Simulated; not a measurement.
# Timings for C2H10GeSSi: r²SCAN, CCSD(T) and more

C2H10GeSSi (SMILES C[SiH](C)[S][GeH3]) has 15 atoms, and is taken here as neutral and with spin multiplicity 1. A run at the CCSD(T)/def2-SVP level (146 basis functions) needed 26 s, on 4 threads of an Arm Neoverse V1. Every run below took under a minute.

Neighbour distances include: Ge–S 2.23 Å, Si–S 2.17 Å, Si–C 1.87 to 1.88 Å, Ge–H 1.53 to 1.54 Å. Single points, run with an electronic-structure code. Each one ran with 4 threads of an Arm Neoverse V1.
- MP2 (def2-TZVPP, 334 functions; 21 frozen orbitals): 9.6 s; energy −2844.43979 hartree, correlation energy −0.92415 hartree
- CCSD(T) (def2-SVP, 146 functions; 21 frozen orbitals): 26 s; energy −2843.76934 hartree, correlation energy −0.84877 hartree

No cost ratio is given, since the runs differ in settings.

Another geometry was used too. Neighbour distances include: Ge–S 2.19 Å, Si–S 2.18 Å, Si–C 1.90 Å, Ge–H 1.50 to 1.51 Å. Single point, computed with an electronic-structure code. Settings: def2-SVP (146 functions); no search from other starts. r²SCAN-D4 took 2.2 s on 4 threads of an Arm Neoverse V1. Result: energy −2846.33667 hartree.

The CCSD(T)/def2-SVP run was launched with `dft run input.yaml --threads 4 --pin off --max-ram 7830MiB --events-out events.jsonl --progress --plain --runs-dir runs`.

Each time is the wall time of a single run on a host shared with other jobs, which makes it rough. The times of the program are those of a development build of December 2026. Unless noted, its times include a search for a lower state from other starts. The results hold for the settings shown, and need not be converged.
